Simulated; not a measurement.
# The cost of calculations on Li3Al2

Li3Al2 has 5 atoms, and is taken here with a charge of −1 and with spin multiplicity 3, which need not be its ground state. A run at the PBE0-D4/def2-TZVPD level (137 basis functions) needed 7.0 s, on 4 threads of an Arm Neoverse V1.

Neighbour distances: Al–Al 2.48 Å, Li–Al 2.69 to 2.76 Å. Single points, computed with an electronic-structure code. Settings: def2-TZVPD (137 functions); unrestricted; no search from other starts. Each run used 4 threads of an Arm Neoverse V1.
- PBE-D4 (started from an earlier run): 3.6 s; energy −507.12008 hartree
- r²SCAN-D4 (started from an earlier run): 12 s; energy −507.37827 hartree
- PBE0-D4: 7.0 s; energy −507.16701 hartree

No ratio to PBE-D4 is drawn for r²SCAN-D4 or PBE0-D4, because of different settings or a start from an earlier run. The highest filled level lies above zero in at least one run, where the extra charge is then held only by the finite basis.

The PBE0-D4 run was launched with `dft run in.yaml --threads 4 --pin off --events-out ev --progress --plain --max-ram 3916MiB`.

Each time is the wall time of a single run on a shared host, where other jobs can slow it. The program was a development build of December 2026, and later builds may differ in speed. Results belong to these settings; their convergence is not shown here.
